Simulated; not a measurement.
# CH4O2S at 11 levels of theory: results, times and hardware

CH4O2S (SMILES O=CO.S) has 8 atoms, and is taken here as neutral and with spin multiplicity 1. A run at the CCSD(T)/def2-TZVPPD level (236 basis functions) needed 1.8 min, on 4 threads of an Arm Neoverse V1. Every run below took under five minutes.

Neighbour distances: C–O 1.20 to 1.33 Å, S–H 1.34 to 1.35 Å, O–H 0.97 Å, C–H 1.10 Å. No bond of normal length joins H2S and CH2O2, which come within 2.24 Å. Single points, computed with an electronic-structure code. Each one ran with 4 threads of an Arm Neoverse V1.

| Method | Basis | Energy (hartree) | Correlation energy (hartree) | Wall time | Notes |
| --- | --- | --- | --- | --- | --- |
| BLYP-D4 | def2-TZVPPD (236 functions) | −589.23084 | – | 2.0 s |  |
| PBE-D4 | def2-TZVPPD (236 functions) | −588.88536 | – | 1.7 s |  |
| B97M-V | def2-TZVPPD (236 functions) | −589.10992 | – | 8.0 s |  |
| r²SCAN-D4 | def2-TZVPPD (236 functions) | −589.13419 | – | 3.7 s |  |
| HF | STO-3G (28 functions) | −580.52550 | – | 0.10 s |  |
| B3LYP-D4 | def2-TZVPPD (236 functions) | −589.28841 | – | 2.6 s |  |
| HSE06-D4 | def2-TZVPPD (236 functions) | −588.89729 | – | 2.7 s |  |
| ωB97M-V | def2-TZVPPD (236 functions) | −589.17145 | – | 7.0 s |  |
| B2PLYP | def2-TZVPPD (236 functions) | −589.00274 | – | 4.7 s | 8 frozen orbitals |
| MP2 | def2-QZVPPD (406 functions) | −588.46768 | −0.88706 | 19 s | 8 frozen orbitals |
| CCSD(T) | def2-TZVPPD (236 functions) | −588.45119 | −0.88945 | 1.8 min | 8 frozen orbitals |

At the same numerical settings on the same kind of machine, ωB97M-V/def2-TZVPPD took about 4.1 times as long as PBE-D4/def2-TZVPPD, B2PLYP/def2-TZVPPD about 2.7 times and CCSD(T)/def2-TZVPPD about 64 times. No ratio to PBE-D4/def2-TZVPPD is drawn for MP2/def2-QZVPPD, since the runs differ in settings.

The CCSD(T)/def2-TZVPPD run was launched with `dft run in.yaml --threads 4 --pin off --events-out ev --progress --plain --max-ram 9574MiB`.

Times are wall-clock times, each measured once on a host shared with other jobs, which makes it rough. The times of the program are those of a development build of December 2026. Unless noted, its times include a search for a lower state from other starts. The results hold for the settings shown, and need not be converged.
